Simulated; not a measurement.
# MgNH2S: results and run times by method

MgNH2S has 5 atoms, and is taken here with a charge of −1 and with spin multiplicity 1. A run at the CCSD(T)/def2-TZVPPD level (157 basis functions) took 38 s, on 2 threads of an Arm Neoverse V2.

Neighbour distances: Mg–S 2.39 Å, Mg–N 1.85 Å, S–H 1.34 Å, N–H 1.02 Å. Single points, computed with an electronic-structure code. Settings: def2-TZVPPD (157 functions). Each one ran with 2 threads of an Arm Neoverse V2.
- PBE-D4: 2.0 s; energy −653.94429 hartree
- r²SCAN-D4: 3.6 s; energy −654.21424 hartree
- B3LYP-D4: 2.6 s; energy −654.34673 hartree
- PBE0-D4: 2.3 s; energy −653.98464 hartree, HOMO–LUMO gap 2.74 eV
- ωB97M-V: 8.5 s; energy −654.23892 hartree
- CCSD(T) (7 frozen orbitals): 38 s; energy −653.46505 hartree, correlation energy −0.68330 hartree

With matching settings and hardware, r²SCAN-D4 took about 1.8 times as long as PBE-D4, ωB97M-V about 4.3 times and CCSD(T) about 19 times.

The CCSD(T) run was launched with `dft run in.yaml --threads 2 --pin off --events-out ev --progress --plain --max-ram 4352MiB`.

Each time is the wall time of a single run on a shared host, where other jobs can slow it. The program was a development build of December 2026, and later builds may differ in speed. Unless noted, its times include a search for a lower state from other starts. Results belong to these settings; their convergence is not shown here.
